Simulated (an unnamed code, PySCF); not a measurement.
# The cost of calculations on C4H6O2Se

C4H6O2Se (SMILES O=COC1CC[Se]1) has 13 atoms, and is taken here as neutral and with spin multiplicity 1.

Neighbour distances: C–Se 1.99 to 2.00 Å, C–O 1.20 to 1.41 Å, C–C 1.52 to 1.53 Å, C–H 1.09 to 1.10 Å. Single points, run with the unnamed code. Each one ran with 4 threads of an Arm Neoverse V2.
- r²SCAN-D4 (def2-SVP, 146 functions; no search from other starts): 1.7 s; energy −2707.32276 hartree
- HF (STO-3G, 54 functions): 0.22 s; energy −2674.33168 hartree

No ratio is drawn from the two times, since the runs differ in settings.

Neighbour distances: C–Se 1.99 to 2.00 Å, C–O 1.20 to 1.41 Å, C–C 1.52 to 1.53 Å, C–H 1.09 to 1.10 Å. TDDFT calculation with polarisability and fields on a grid, computed with PySCF 2.14.0 (with in-house routines). Settings: def2-SVPD (215 functions); density fitting; PBE0 (6 singlets and 2 triplets). Result: lowest singlet excitation 4.17 eV, HOMO–LUMO gap 5.77 eV.

The r²SCAN-D4/def2-SVP run was launched with `dft run input.yaml --threads 4 --pin off --max-ram 7830MiB --events-out events.jsonl --progress --plain --runs-dir runs`.

Each time is the wall time of a single run on a shared host, where other jobs can slow it. The times of the unnamed code are those of a development build of December 2026. Unless noted, its times include a search for a lower state from other starts. The results hold for the settings shown, and need not be converged.
